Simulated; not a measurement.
# GaPHS: results and run times by method

GaPHS has 4 atoms, and is taken here as neutral and with spin multiplicity 2. A run at the CCSDT(Q)/cc-pVDZ level (68 basis functions) took 6.7 min, on 1 thread of an Arm Neoverse N1. Every run below took under ten minutes.

Neighbour distances: Ga–S 2.18 Å, Ga–P 2.14 Å, S–H 1.35 Å. Single points, computed with an electronic-structure code. Each one ran with 1 thread of an Arm Neoverse N1.

| Method | Basis | Energy (hartree) | Correlation energy (hartree) | Dipole (D) | Wall time | Notes |
| --- | --- | --- | --- | --- | --- | --- |
| PBE | cc-pVDZ (68 functions) | −2664.34080 | – | – | 13 s | unrestricted |
| r²SCAN | cc-pVDZ (68 functions) | −2664.89486 | – | 2.38 | 43 s | unrestricted; also forces |
| HF | cc-pVDZ (68 functions) | −2662.07315 | – | – | 15 s | unrestricted |
| B3LYP | cc-pVDZ (68 functions) | −2665.04216 | – | – | 24 s | unrestricted |
| r²SCANh | cc-pVDZ (68 functions) | −2664.88045 | – | – | 49 s | unrestricted |
| ωB97M-V | cc-pVDZ (68 functions) | −2664.81144 | – | 2.39 | 72 s | unrestricted; also forces |
| B2PLYP | cc-pVDZ (68 functions) | −2664.26966 | – | – | 18 s | 24 frozen orbitals; unrestricted |
| MP2 | 6-31G* (75 functions) | −2662.03584 | −0.25564 | – | 11 s | 24 frozen orbitals; unrestricted |
| RPA@PBE | cc-pVDZ (68 functions) | −2662.52635 | −0.49414 | – | 19 s | 24 frozen orbitals; unrestricted |
| CCSD(T) | cc-pVDZ (68 functions) | −2662.39906 | −0.32963 | – | 48 s | 24 frozen orbitals; restricted open-shell; also forces |
| CCSDT(Q) | cc-pVDZ (68 functions) | −2662.40194 | −0.32879 | – | 6.7 min | 24 frozen orbitals; unrestricted |

No ratio to PBE/cc-pVDZ is drawn for the higher levels, because of different settings or searches for a lower state.

The CCSDT(Q)/cc-pVDZ run was launched with `dft run in.yaml --threads 1 --pin off --events-out ev --progress --plain --max-ram 2393MiB`.

Times are wall-clock times, each measured once on a host shared with other jobs, which makes it rough. The program was a development build of December 2026, and later builds may differ in speed. Unless noted, its times include a search for a lower state from other starts. The results hold for the settings shown, and need not be converged.
